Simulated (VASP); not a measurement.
# PbSn3Te4: results and run times by method

The system is an interface cell of composition PbSn3Te4. A run at the HSE06 level (8 atoms, 4×4×1 k mesh) needed 15 min in VASP, with 4 MPI ranks on an Intel Xeon Platinum 8559C (Emerald Rapids).

Cell: 8 atoms, edges of 4.554, 4.554 and 12.672 Å, angles of 90°. Single points with forces and stress, run with VASP 6.6.1. Settings: no spin polarisation.
- PBEsol (plane waves to 400 eV with PAW (Pb_d, Sn_d, Te); 6×6×2 mesh; also fields on a grid): 2.8 min with 1 MPI rank on an Intel Xeon; gap 0.03 eV, largest force 0.008 eV/Å
- r²SCAN (plane waves to 440 eV with PAW (Pb_d, Sn_d, Te); 4×4×1 mesh): 3.1 min with 1 MPI rank on an Intel Xeon; gap 0.13 eV, largest force 0.093 eV/Å
- HSE06 (plane waves to 400 eV with PAW (Pb_d, Sn_d, Te); 4×4×1 mesh; also fields on a grid): 15 min with 4 MPI ranks on an Intel Xeon Platinum 8559C (Emerald Rapids); gap 0.24 eV, largest force 0.092 eV/Å

No ratio to PBEsol is drawn for r²SCAN or HSE06, since the runs differ in hardware or settings. The times of r²SCAN and HSE06 include a first step with PBE, which took 67 s and 17 s.

Each step of the HSE06 run was launched with `mpirun -np 4 vasp_std > vasp.out`.

Each time is the wall time of a single run on a host shared with other jobs, which makes it rough. Gaps lie between the cell's highest filled and lowest empty level on the k mesh. Results belong to these settings; their convergence is not shown here.
